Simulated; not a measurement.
Timings for La35PO54: PBE, HSE06 and more

The system is a supercell of composition La35PO54 with a charge of +2 per cell. A run at the HSE06 level (90 atoms, 1×1×1 k mesh) needed 5.0 min, on 8 threads of an Intel Xeon Platinum 8375C (Ice Lake), building on an earlier run.

Cell: 90 atoms, edges of 11.822, 11.822 and 12.376 Å, angles of 90°, 90° and 120°, 16.64 Å³ per atom. Single points with forces, run with an electronic-structure code. Settings: a 1×1×1 k mesh; no spin polarisation. Each one ran with 8 threads of an Intel Xeon Platinum 8375C (Ice Lake).

Method  Basis                         Gap (eV)  Largest force (eV/Å)  Wall time  Notes
PBE     PAW (an earlier set), 420 eV  3.75      0.012                 8.7 s      started from an earlier run
r²SCAN  PAW (an earlier set), 500 eV  4.11      0.587                 35 s
HSE06   PAW (an earlier set), 420 eV  5.20      0.829                 5.0 min    started from an earlier run; also populations and analysis of states

No ratio to PBE is drawn for r²SCAN or HSE06, since the runs differ in settings. The gap is 1.45 eV wider with HSE06 than with PBE.

The HSE06 run was launched with:
    dft run input.yaml --threads 8 --pin off --max-ram 19783MiB --backend cpu --events-out ev --progress --plain --runs-dir out

Each time is the wall time of a single run on a host shared with other jobs, which makes it rough. The times of the program are those of a development build of December 2026. Gaps lie between the cell's highest filled and lowest empty level on the k mesh. The results hold for the settings shown, and need not be converged.
